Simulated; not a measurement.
# How long does r²SCAN take for CH6MoN2O2?

CH6MoN2O2 has 12 atoms, and is taken here as neutral and with spin multiplicity 1. A run at the r²SCAN-D4/def2-SVP level (131 basis functions) finished in 4.2 s, on 2 threads of an Arm Neoverse V2. Every run below took under ten seconds.

Neighbour distances include: Mo–O 1.72 to 1.93 Å, Mo–N 1.93 to 2.03 Å, Mo–C 2.47 Å, N–O 1.34 Å. Single points, computed with an electronic-structure code. Each one ran with 2 threads of an Arm Neoverse V2.
- r²SCAN-D4 (def2-SVP, 131 functions; no search from other starts; core potential): 4.2 s; energy −369.41966 hartree, HOMO–LUMO gap 3.22 eV
- HF (STO-3G, 58 functions): 0.69 s; energy −4231.94349 hartree

No cost ratio is given, since the runs differ in settings.

The r²SCAN-D4/def2-SVP run was launched with `dft run input.yaml --threads 2 --pin off --max-ram 6090MiB --events-out events.jsonl --progress --plain --runs-dir runs`.

Each time is the wall time of a single run on a shared host, where other jobs can slow it. The times of the program are those of a development build of December 2026. Unless noted, its times include a search for a lower state from other starts. Results belong to these settings; their convergence is not shown here.
